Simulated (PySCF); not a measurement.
# C3H12BOPSi at 3 levels of theory: results, times and hardware

C3H12BOPSi (SMILES BP[SiH2]OC(C)C) has 19 atoms, and is taken here as neutral and with spin multiplicity 1. An NMR calculation at the PBE0/6-31++G** level (206 basis functions) finished in 30 s in PySCF, on 1 thread of an Arm Neoverse V1. Every run below took under a minute.

Neighbour distances include: Si–P 2.24 Å, Si–O 1.61 Å, B–P 1.83 Å, C–O 1.41 Å. NMR calculations, run with PySCF 2.14.0 (with in-house routines). Settings: density fitting. Each one ran with 1 thread of an Arm Neoverse V1.

| Method | Basis | Mean C shielding (ppm) | Mean H shielding (ppm) | HOMO–LUMO gap (eV) | Wall time | Notes |
| --- | --- | --- | --- | --- | --- | --- |
| PW91 | 6-31++G** (206 functions) | 153.9 | 27.93 | 3.70 | 27 s | continuum solvent, acetone |
| revPBE | MINI (55 functions) | 181.6 | 27.55 | 3.33 | 11 s |  |
| PBE0 | 6-31++G** (206 functions) | 158.8 | 28.12 | 5.62 | 30 s |  |

No ratio to PW91/6-31++G** is drawn for PBE0/6-31++G**, since the runs differ in settings.

Each time is the wall time of a single run on a host shared with other jobs, which makes it rough. Results belong to these settings; their convergence is not shown here.
